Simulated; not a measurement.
C2HGaO: results and run times by method

C2HGaO has 5 atoms, and is taken here with a charge of −1 and with spin multiplicity 2. A run at the r²SCAN-D4/def2-SVPD level (109 basis functions) took 4.5 s, on 2 threads of an Arm Neoverse V1. Every run below took under ten seconds.

Neighbour distances include: Ga–O 1.98 Å, Ga–C 2.12 to 2.33 Å, C–O 1.40 Å, C–C 1.34 Å. Single points, computed with an electronic-structure code. Settings: unrestricted. Each one ran with 2 threads of an Arm Neoverse V1.

Method     Basis                      Energy (hartree)  Wall time  Notes
r²SCAN-D4  def2-SVPD (109 functions)  −2076.38542       4.5 s      no search from other starts
HF         STO-3G (34 functions)      −2050.00931       4.2 s

No ratio is drawn from the two times, since the runs differ in settings. ⟨S²⟩ of the unrestricted determinant reaches 2.18, against 0.75 for a pure spin state.

The r²SCAN-D4/def2-SVPD run was launched with:
    dft run input.yaml --threads 2 --pin off --max-ram 4350MiB --events-out events.jsonl --progress --plain --runs-dir runs

Each time is the wall time of a single run on a shared host, where other jobs can slow it. The program was a development build of December 2026, and later builds may differ in speed. Unless noted, its times include a search for a lower state from other starts. Results belong to these settings; their convergence is not shown here.
